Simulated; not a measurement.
Timings for AlH2SF3: PBE and B3LYP

AlH2SF3 has 7 atoms, and is taken here as neutral and with spin multiplicity 1. A geometry optimisation at the B3LYP-D4/def2-SVP level (88 basis functions) took 16 s, on 2 threads of an Arm Neoverse V2. Every run below took under a minute.

Neighbour distances at the start: Al–F 1.64 to 1.67 Å, S–H 1.36 to 1.38 Å. No bond of normal length joins AlF3 and H2S, which come within 2.13 Å. Geometry optimisation, computed with an electronic-structure code. Settings: def2-SVP (88 functions). B3LYP-D4 took 16 s on 2 threads of an Arm Neoverse V2. Result: energy −941.20019 hartree, dipole 4.74 D.

Neighbour distances at the start: Al–F 1.66 to 1.68 Å, S–H 1.37 to 1.39 Å. No bond of normal length joins AlF3 and H2S, which come within 2.12 Å. Geometry optimisation, computed with an electronic-structure code. Settings: def2-SVP (88 functions). PBE took 7.9 s on 2 threads of an Intel Xeon 6975P-C (Granite Rapids). Result: energy −940.55444 hartree, dipole 4.62 D.

The B3LYP-D4 run was launched with:
    dft run input.yaml --threads 2 --pin off --max-ram 3072MiB --backend cpu --events-out ev --progress --plain --runs-dir out

Each time is the wall time of a single run on a host shared with other jobs, which makes it rough. The times of the program are those of a development build of December 2026. Unless noted, its times include a search for a lower state from other starts. The results hold for the settings shown, and need not be converged.
